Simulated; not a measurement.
# C6H6FN: results and run times by method

C6H6FN (SMILES Cc1ccc(F)nc1) has 14 atoms, and is taken here as neutral and with spin multiplicity 1. A run at the CCSD(T)/def2-SVP level (142 basis functions) finished in 41 s, on 2 threads of an Intel Xeon at 2.7 GHz. Every run below took under a minute.

Neighbour distances: C–F 1.34 Å, C–N 1.31 to 1.34 Å, C–C 1.39 to 1.51 Å, C–H 1.09 to 1.10 Å. Single points, computed with an electronic-structure code. Each run used 2 threads of an Intel Xeon at 2.7 GHz.

| Method | Basis | Energy (hartree) | Correlation energy (hartree) | Wall time | Notes |
| --- | --- | --- | --- | --- | --- |
| MP2 | def2-TZVPP (332 functions) | −386.13401 | −1.39617 | 16 s | 8 frozen orbitals |
| CCSD(T) | def2-SVP (142 functions) | −385.51410 | −1.21563 | 41 s | 8 frozen orbitals |

No ratio is drawn from the two times, since the runs differ in settings.

Another geometry was used too. Neighbour distances: C–F 1.34 Å, C–N 1.31 to 1.32 Å, C–C 1.38 to 1.50 Å, C–H 1.08 to 1.09 Å. Single point, computed with an electronic-structure code. Settings: def2-SVP (142 functions); no search from other starts. r²SCAN-D4 took 2.2 s on 2 threads of an Intel Xeon at 2.7 GHz. Result: energy −386.35238 hartree, HOMO–LUMO gap 4.74 eV.

The CCSD(T)/def2-SVP run was launched with `dft run input.yaml --threads 2 --pin off --max-ram 5220MiB --events-out events.jsonl --progress --plain --runs-dir runs`.

Times are wall-clock times, each measured once on a shared host, where other jobs can slow it. The program was a development build of December 2026, and later builds may differ in speed. Unless noted, its times include a search for a lower state from other starts. The results hold for the settings shown, and need not be converged.
